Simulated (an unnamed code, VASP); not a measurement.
What PBE and HSE06 cost for NiTe

The system is a crystal of composition NiTe. A run at the HSE06 level (4 atoms, 4×4×3 k mesh) needed 25 min in VASP, with 1 MPI rank on an Intel Xeon 6975P-C (Granite Rapids).

Cell: 4 atoms, space group P6_3/mmc, edges of 3.957, 3.957 and 5.354 Å, angles of 90°, 90° and 120°, 18.15 Å³ per atom. Single points with forces, stress and populations, computed with VASP 6.6.1. Settings: spin-polarised.

Method  Basis                 k mesh  Gap (eV)  Pressure (GPa)  Wall time  Hardware                                         Notes
PBE     PAW (Ni, Te), 520 eV  8×8×5   none      2.8             1.7 min    1 MPI rank, Intel Xeon 6975P-C (Granite Rapids)  also fields on a grid
r²SCAN  PAW (Ni, Te), 660 eV  4×4×3   none      0.9             6.3 min    1 MPI rank, AMD EPYC (Zen 3)                     also fields on a grid
HSE06   PAW (Ni, Te), 450 eV  4×4×3   none      8.0             25 min     1 MPI rank, Intel Xeon 6975P-C (Granite Rapids)  PRECFOCK = Fast

No ratio to PBE is drawn for r²SCAN or HSE06, since the runs differ in hardware or settings. The times of r²SCAN and HSE06 include a first step with PBE, which took 1.7 min and 16 s. A busy host probably lengthened the run of PBE.

Starting cell: 4 atoms, space group P6_3/mmc, edges of 4.112, 4.112 and 5.462 Å, angles of 90°, 90° and 120°, 19.99 Å³ per atom. Relaxation of cell and atoms, run with the unnamed code. Further output: populations and fields on a grid. Settings: plane waves to 500 eV with PAW; a 12×12×8 k mesh; spin-polarised; r²SCAN. Result: relaxed volume 18.27 Å³/atom, no gap.

Each step of the HSE06 run was launched with:
    mpirun -np 1 vasp_std > vasp.out

Each time is the wall time of a single run on a host shared with other jobs, which makes it rough. The 4×4×3 mesh is coarse, and a denser one would cost more. Some runs may not have reached the lowest state. Results belong to these settings; their convergence is not shown here.
